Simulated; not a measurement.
What r²SCAN and CCSD(T) cost for C3H8GeO2

C3H8GeO2 (SMILES COC1O[CH]1[GeH3]) has 14 atoms, and is taken here as neutral and with spin multiplicity 1. A run at the CCSD(T)/def2-SVP level (142 basis functions) finished in 26 s, on 2 threads of an Intel Xeon 6975P-C (Granite Rapids). Every run below took under a minute.

Neighbour distances include: Ge–C 1.96 Å, C–O 1.38 to 1.45 Å, C–C 1.48 Å, Ge–H 1.54 Å. Single points, run with an electronic-structure code. Hardware for each run: 2 threads of an Intel Xeon 6975P-C (Granite Rapids).

Method   Basis                       Energy (hartree)  Correlation energy (hartree)  Wall time  Notes
MP2      def2-TZVPP (315 functions)  −2344.61981       −1.23618                      14 s       14 frozen orbitals
CCSD(T)  def2-SVP (142 functions)    −2343.89709       −1.09244                      26 s       14 frozen orbitals

No ratio is drawn from the two times, since the runs differ in settings.

Another geometry was used too. Neighbour distances include: Ge–C 1.95 Å, C–O 1.36 to 1.42 Å, C–C 1.47 Å, Ge–H 1.49 to 1.50 Å. Single point, run with an electronic-structure code. Settings: def2-SVP (142 functions); no search from other starts. r²SCAN-D4 took 2.1 s on 2 threads of an Intel Xeon 6975P-C (Granite Rapids). Result: energy −2345.89041 hartree, HOMO–LUMO gap 6.99 eV.

The CCSD(T)/def2-SVP run was launched with:
    dft run input.yaml --threads 2 --pin off --max-ram 5220MiB --events-out events.jsonl --progress --plain --runs-dir runs

Each time is the wall time of a single run on a host shared with other jobs, which makes it rough. The times of the program are those of a development build of December 2026. Unless noted, its times include a search for a lower state from other starts. The results hold for the settings shown, and need not be converged.
